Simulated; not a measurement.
CH3BrClSi: results and run times by method

CH3BrClSi (SMILES C[Si](Cl)Br) has 7 atoms, and is taken here as neutral and with spin multiplicity 2. A run at the CCSD(T)/def2-TZVPP level (205 basis functions) took 92 s, on 4 threads of an AMD EPYC 9R45 (Zen 5).

Neighbour distances: Si–Br 2.23 Å, Si–Cl 2.06 Å, Si–C 1.86 Å, C–H 1.09 Å. Single points, computed with an electronic-structure code. Settings: unrestricted. Hardware for each run: 4 threads of an AMD EPYC 9R45 (Zen 5).

Method        Basis                       Energy (hartree)  Correlation energy (hartree)  Dipole (D)  Wall time  Notes
LDA           def2-TZVPP (205 functions)  −3357.28602       –                             –           0.65 s
BLYP-D4       def2-TZVPP (205 functions)  −3363.87886       –                             –           1.1 s
B97M-V        def2-TZVPP (205 functions)  −3363.21360       –                             –           3.5 s
r²SCAN-D4     def2-TZVPP (205 functions)  −3363.77930       –                             2.02        2.4 s      also forces
CAM-B3LYP-D4  def2-TZVPP (205 functions)  −3363.99390       –                             –           2.0 s
HSE06-D4      def2-TZVPP (205 functions)  −3363.24538       –                             –           1.9 s
PBE0-D4       def2-TZVPP (205 functions)  −3363.25784       –                             –           1.8 s
B2PLYP        def2-TZVPP (205 functions)  −3363.19561       –                             –           2.4 s      20 frozen orbitals
MP2           def2-QZVPP (376 functions)  −3361.75066       −1.09379                      –           8.0 s      20 frozen orbitals
RPA@PBE       def2-TZVPP (205 functions)  −3361.72685       −1.19707                      –           1.9 s      20 frozen orbitals
CCSD(T)       def2-TZVPP (205 functions)  −3361.39069       −0.80671                      –           92 s       20 frozen orbitals

No ratio to LDA/def2-TZVPP is drawn for the higher levels, because of different settings or searches for a lower state.

The CCSD(T)/def2-TZVPP run was launched with:
    dft run in.yaml --threads 4 --pin off --events-out ev --progress --plain --max-ram 10444MiB

Times are wall-clock times, each measured once on a shared host, where other jobs can slow it. The program was a development build of December 2026, and later builds may differ in speed. Unless noted, its times include a search for a lower state from other starts. Results belong to these settings; their convergence is not shown here.
